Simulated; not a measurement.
# What r²SCAN and CCSD(T) cost for CH5GeNSSi

CH5GeNSSi (SMILES N#[C][GeH2][SiH2]S) has 10 atoms, and is taken here as neutral and with spin multiplicity 1. A run at the CCSD(T)/def2-SVP level (121 basis functions) finished in 8.4 s, on 2 threads of an Intel Xeon 6975P-C (Granite Rapids).

Neighbour distances include: Ge–Si 2.38 Å, Ge–C 1.93 Å, Si–S 2.15 Å, C–N 1.16 Å. Single points, run with an electronic-structure code. Hardware for each run: 2 threads of an Intel Xeon 6975P-C (Granite Rapids).

| Method | Basis | Energy (hartree) | Correlation energy (hartree) | Wall time | Notes |
| --- | --- | --- | --- | --- | --- |
| MP2 | def2-TZVPP (264 functions) | −2858.03946 | −0.89230 | 6.6 s | 21 frozen orbitals |
| CCSD(T) | def2-SVP (121 functions) | −2857.33534 | −0.80691 | 8.4 s | 21 frozen orbitals |

No ratio is drawn from the two times, since the runs differ in settings.

Another geometry was used too. Neighbour distances include: Ge–Si 2.35 Å, Ge–C 1.91 Å, Si–S 2.15 Å, C–N 1.15 Å. Single point, run with an electronic-structure code. Settings: def2-SVP (121 functions); no search from other starts. r²SCAN-D4 took 1.2 s on 2 threads of an Intel Xeon 6975P-C (Granite Rapids). Result: energy −2859.89782 hartree, HOMO–LUMO gap 5.31 eV.

The CCSD(T)/def2-SVP run was launched with `dft run input.yaml --threads 2 --pin off --max-ram 5220MiB --events-out events.jsonl --progress --plain --runs-dir runs`.

Each time is the wall time of a single run on a shared host, where other jobs can slow it. The program was a development build of December 2026, and later builds may differ in speed. Unless noted, its times include a search for a lower state from other starts. The results hold for the settings shown, and need not be converged.
